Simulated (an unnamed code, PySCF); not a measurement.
# BPH6: results and run times by method

BPH6 has 8 atoms, and is taken here with a charge of +1 and with spin multiplicity 2. A run at the CCSD(T)/def2-TZVPP level (157 basis functions) took 18 s in the unnamed code, on 4 threads of an Arm Neoverse V2, building on an earlier run.

Neighbour distances: B–P 1.91 Å, P–H 1.41 Å, B–H 1.21 Å. Single points, computed with the unnamed code. Settings: unrestricted. Hardware for each run: 4 threads of an Arm Neoverse V2.

| Method | Basis | Energy (hartree) | Correlation energy (hartree) | Wall time | Notes |
| --- | --- | --- | --- | --- | --- |
| PBE-D4 | def2-TZVP (104 functions) | −369.19076 | – | 0.90 s | no search from other starts; started from an earlier run |
| r²SCAN-D4 | def2-TZVP (104 functions) | −369.35394 | – | 1.8 s | no search from other starts; started from an earlier run |
| PBE0-D4 | def2-TZVP (104 functions) | −369.22780 | – | 4.4 s |  |
| CCSD(T) | def2-TZVPP (157 functions) | −368.85207 | −0.32716 | 18 s | 6 frozen orbitals; no search from other starts; started from an earlier run |

No ratio to PBE-D4/def2-TZVP is drawn for r²SCAN-D4/def2-TZVP, PBE0-D4/def2-TZVP or CCSD(T)/def2-TZVPP, because of different settings or a start from an earlier run. The T1 diagnostic reaches 0.054, so coupled cluster is less dependable here than usual.

Another geometry was used too. Neighbour distances: B–P 1.92 Å, P–H 1.42 Å, B–H 1.22 Å. Single points, computed with PySCF 2.14.0 (with in-house routines). Settings: ma-def2-TZVP (112 functions); unrestricted. Hardware for each run: 1 thread of an Intel Xeon at 2.8 GHz.

| Method | Energy (hartree) | Correlation energy (hartree) | Notes |
| --- | --- | --- | --- |
| HF | −368.52432 | – | density fitting |
| M06-2X | −369.34514 | – | density fitting |
| MP2 | −368.77941 | −0.25508 | 6 frozen orbitals |
| CCSD(T) | −368.83789 | −0.31355 | 6 frozen orbitals |

MP2 gives 81 % of the correlation energy of CCSD(T). The T1 diagnostic reaches 0.076, so coupled cluster is less dependable here than usual.

The CCSD(T)/def2-TZVPP run was launched with `dft run in.yaml --threads 4 --pin off --events-out ev --progress --plain --max-ram 3916MiB`.

Each time is the wall time of a single run on a host shared with other jobs, which makes it rough. The unnamed code was a development build of December 2026, and later builds may differ in speed. Unless noted, its times include a search for a lower state from other starts. The results hold for the settings shown, and need not be converged.
